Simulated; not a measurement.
# Timings for Cd4: PBE, RPA@PBE and more

Cd4 has 4 atoms, and is taken here with a charge of +1 and with spin multiplicity 4, which need not be its ground state. A run at the RPA@PBE/def2-TZVP level (160 basis functions) took 13 s, on 4 threads of an Arm Neoverse V1, building on an earlier run. Every run below took under a minute.

Neighbour distances: Cd–Cd 2.79 to 2.93 Å. Single points, run with an electronic-structure code. Settings: def2-TZVP (160 functions); unrestricted; no search from other starts; core potential; started from an earlier run. Hardware for each run: 4 threads of an Arm Neoverse V1.

| Method | Energy (hartree) | Correlation energy (hartree) | Wall time | Notes |
| --- | --- | --- | --- | --- |
| PBE | −670.83216 | – | 3.9 s |  |
| revPBE | −671.02517 | – | 4.3 s |  |
| B97M-V | −670.79386 | – | 20 s |  |
| r²SCAN | −671.03894 | – | 12 s |  |
| LC-ωPBE | −670.84209 | – | 15 s |  |
| PBE0 | −670.78664 | – | 8.5 s |  |
| ωB97X-V | −670.66167 | – | 34 s |  |
| MP2 | −669.20988 | −1.96059 | 7.0 s | no frozen orbitals |
| RPA@PBE | −669.71819 | −2.54493 | 13 s | no frozen orbitals |

No ratio to PBE is drawn for the higher levels, because of a start from an earlier run.

The RPA@PBE run was launched with `dft run in.yaml --threads 4 --pin off --events-out ev --progress --plain --max-ram 3916MiB`.

Times are wall-clock times, each measured once on a shared host, where other jobs can slow it. The program was a development build of December 2026, and later builds may differ in speed. The results hold for the settings shown, and need not be converged.
